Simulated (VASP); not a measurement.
# Timings for KAg2AsP4: PBE and r²SCAN

The system is a periodic cell of composition KAg2AsP4. A run at the r²SCAN level (8 atoms, 8×8×8 k mesh) finished in 19 min in VASP, with 1 MPI rank on an Intel Xeon.

Cell: 8 atoms, space group P1, edges of 6.087 Å, angles of 114.7°, 114.7° and 99.4°, 21.21 Å³ per atom. Single point with forces, stress and fields on a grid, computed with VASP 6.6.1. Settings: plane waves to 400 eV with PAW (Ag, As, K_sv, P); a 3×3×3 k mesh; no spin polarisation. PBE took 52 s with 1 MPI rank on an AMD EPYC (Zen 5). Result: no gap, pressure 3.5 GPa, largest force 1.089 eV/Å.

The forces show that the atoms are well away from equilibrium.

Another cell: 8 atoms, space group I-42m, edges of 5.988 Å, angles of 114.7°, 114.7° and 99.4°, 20.19 Å³ per atom. Single point with forces and stress, run with VASP 6.6.1. Settings: plane waves to 520 eV with PAW (Ag, As, K_sv, P); an 8×8×8 k mesh; no spin polarisation. r²SCAN took 19 min with 1 MPI rank on an Intel Xeon. Result: no gap, pressure 31.9 GPa, largest force 13.316 eV/Å.

The forces show that the atoms are well away from equilibrium. The time of r²SCAN includes a first step with PBE, which took 4.3 min.

Each step of the r²SCAN run was launched with `mpirun -np 1 vasp_std > vasp.out`.

Each time is the wall time of a single run on a shared host, where other jobs can slow it. The 3×3×3 mesh is coarse, and a denser one would cost more. Results belong to these settings; their convergence is not shown here.
